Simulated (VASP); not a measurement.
# Ba2Tl3C: results and run times by method

The system is a periodic cell of composition Ba2Tl3C. A run at the r²SCAN level (6 atoms, 8×8×8 k mesh) finished in 2.6 h in VASP, with 1 MPI rank on an Intel Xeon.

Cell: 6 atoms, edges of 10.795, 10.795 and 4.048 Å, angles of 100.8°, 100.8° and 24.7°, 32.23 Å³ per atom. Single points with forces and stress, run with VASP 6.6.1. Settings: an 8×8×8 k mesh; no spin polarisation.

| Method | Basis | Gap (eV) | Pressure (GPa) | Largest force (eV/Å) | Wall time | Hardware |
| --- | --- | --- | --- | --- | --- | --- |
| PBE | PAW (Ba_sv, C, Tl_d), 600 eV | none | 0.4 | 0.087 | 38 min | 1 MPI rank, AMD EPYC (Zen 5) |
| r²SCAN | PAW (Ba_sv, C, Tl_d), 660 eV | none | −0.4 | 0.152 | 2.6 h | 1 MPI rank, Intel Xeon |

No ratio is drawn from the two times, since the runs differ in hardware and settings. The time of r²SCAN includes a first step with PBE, which took 43 min.

Each step of the r²SCAN run was launched with `mpirun -np 1 vasp_std > vasp.out`.

Each time is the wall time of a single run on a host shared with other jobs, which makes it rough. The results hold for the settings shown, and need not be converged.
